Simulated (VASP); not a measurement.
# Ag4F: results and run times by method

The system is a slab of composition Ag4F. A run at the r²SCAN level (5 atoms, 12×12×1 k mesh) finished in 11 min in VASP, with 1 MPI rank on an Intel Xeon (Emerald Rapids).

Cell: 5 atoms, edges of 2.867, 2.867 and 26.022 Å, angles of 90°, 90° and 120°. Single point with forces, stress and fields on a grid, computed with VASP 6.6.1. Settings: plane waves to 520 eV with PAW (Ag, F); a 12×12×1 k mesh; no spin polarisation. PBEsol took 2.4 min with 1 MPI rank on an AMD EPYC 9R45 (Zen 5). Result: no gap, largest force 0.036 eV/Å.

A busy host probably lengthened the run of PBEsol.

Another structure of this composition: 5 atoms, edges of 2.904, 2.904 and 26.122 Å, angles of 90°, 90° and 120°. Single point with forces, stress and fields on a grid, computed with VASP 6.6.1. Settings: plane waves to 580 eV with PAW (Ag, F); a 12×12×1 k mesh; no spin polarisation. r²SCAN took 11 min with 1 MPI rank on an Intel Xeon (Emerald Rapids). Result: no gap, largest force 0.055 eV/Å.

The time of r²SCAN includes a first step with PBE, which took 2.9 min.

Each step of the r²SCAN run was launched with `mpirun -np 1 vasp_std > vasp.out`.

Times are wall-clock times, each measured once on a host shared with other jobs, which makes it rough. Results belong to these settings; their convergence is not shown here.
